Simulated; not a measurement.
# MnS at 3 levels of theory: results, times and hardware

The system is a crystal of composition MnS. A run at the r²SCAN+U level (2 atoms, 6×6×6 k mesh) took 3.4 s, on 2 threads of an AMD EPYC 9R45 (Zen 5). Every run below took under ten seconds.

Cell: 2 atoms, space group P-6m2, edges of 3.569, 3.569 and 3.483 Å, angles of 90°, 90° and 120°, 19.21 Å³ per atom. Single points with forces and stress, computed with an electronic-structure code. Settings: spin-polarised.
- PBE (plane waves to 420 eV with PAW; 9×9×8 mesh): 4.3 s on 2 threads of an Arm Neoverse V2; no gap, pressure −5.4 GPa, net moment 4.89 μB
- PBEsol+U (plane waves to 420 eV with PAW; 6×6×6 mesh; U = 3 eV on Mn): 0.97 s on 2 threads of an AMD EPYC 9R45 (Zen 5); gap 0.21 eV, pressure −4.9 GPa, net moment 5.00 μB
- r²SCAN+U (plane waves to 500 eV with PAW; 6×6×6 mesh; U = 2.5 eV on Mn; also populations and fields on a grid): 3.4 s on 2 threads of an AMD EPYC 9R45 (Zen 5); gap 0.65 eV, pressure −2.4 GPa, net moment 5.00 μB

No ratio to PBE is drawn for r²SCAN+U, since the runs differ in hardware and settings.

The r²SCAN+U run was launched with `dft run input.yaml --threads 2 --pin off --max-ram 3072MiB --backend cpu --events-out ev --progress --plain --runs-dir out`.

Times are wall-clock times, each measured once on a host shared with other jobs, which makes it rough. The program was a development build of December 2026, and later builds may differ in speed. With spin, its times can include a search for a lower state. Gaps are read on the k mesh, which can miss the band edges. Some runs may not have reached the lowest state. The results hold for the settings shown, and need not be converged.
